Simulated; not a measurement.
CaAgP at 2 levels of theory: results, times and hardware

The system is a crystal of composition CaAgP. A relaxation of cell and atoms at the r²SCAN level (9 atoms, 4×4×6 k mesh) needed 2.0 min, on 2 threads of an Arm Neoverse V2, building on an earlier run.

Starting cell: 9 atoms, space group P-62m, edges of 7.022, 7.022 and 4.162 Å, angles of 90°, 90° and 120°, 19.75 Å³ per atom. Relaxation of cell and atoms, computed with an electronic-structure code. Further output: DOS, Bader charges, populations and fields on a grid. Settings: plane waves to 500 eV with PAW; a 4×4×6 k mesh; no spin polarisation; started from an earlier run. r²SCAN took 2.0 min on 2 threads of an Arm Neoverse V2. Result: relaxed volume 19.90 Å³/atom, gap 0.16 eV.

Starting cell: 9 atoms, space group P-62m, edges of 7.030, 7.030 and 4.197 Å, angles of 90°, 90° and 120°, 19.96 Å³ per atom. Relaxation of cell and atoms, run with an electronic-structure code. Settings: plane waves to 420 eV with PAW; a 6×6×8 k mesh; no spin polarisation. PBE took 2.8 min on 1 thread of an Arm Neoverse V1. Result: relaxed volume 20.14 Å³/atom, gap 0.26 eV.

The r²SCAN run was launched with:
    dft run input.yaml --threads 2 --pin off --max-ram 3584MiB --backend cpu --events-out ev --progress --plain --runs-dir out

Each time is the wall time of a single run on a host shared with other jobs, which makes it rough. The times of the program are those of a development build of December 2026. Gaps are read on the k mesh, which can miss the band edges. Results belong to these settings; their convergence is not shown here.
